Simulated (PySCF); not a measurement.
# C6H11O: results and run times by method

C6H11O (SMILES C=CC[O+]=C(C)C) has 18 atoms, and is taken here with a charge of +1 and with spin multiplicity 1. A run at the ωB97X-D3(BJ)/ma-def2-TZVP level (311 basis functions) finished in 23 s in PySCF, on 1 thread of an Arm Neoverse V2.

Neighbour distances: C–O 1.26 to 1.48 Å, C–C 1.33 to 1.49 Å, C–H 1.09 to 1.11 Å. Single points, run with PySCF 2.14.0 (with in-house routines). Settings: density fitting. Hardware for each run: 1 thread of an Arm Neoverse V2.

| Method | Basis | Energy (hartree) | HOMO–LUMO gap (eV) | Wall time | Notes |
| --- | --- | --- | --- | --- | --- |
| M06-L | 6-31+G* (148 functions) | −310.22429 | 3.84 | 18 s | continuum solvent, acetone |
| TPSS-D3(BJ) | def2-TZVP (283 functions) | −310.37908 | 3.17 | 61 s |  |
| ωB97X-D3(BJ) | ma-def2-TZVP (311 functions) | −310.49749 | 10.12 | 23 s | continuum solvent, toluene |

No ratio to M06-L/6-31+G* is drawn for ωB97X-D3(BJ)/ma-def2-TZVP, since the runs differ in settings.

Times are wall-clock times, each measured once on a host shared with other jobs, which makes it rough. Results belong to these settings; their convergence is not shown here.
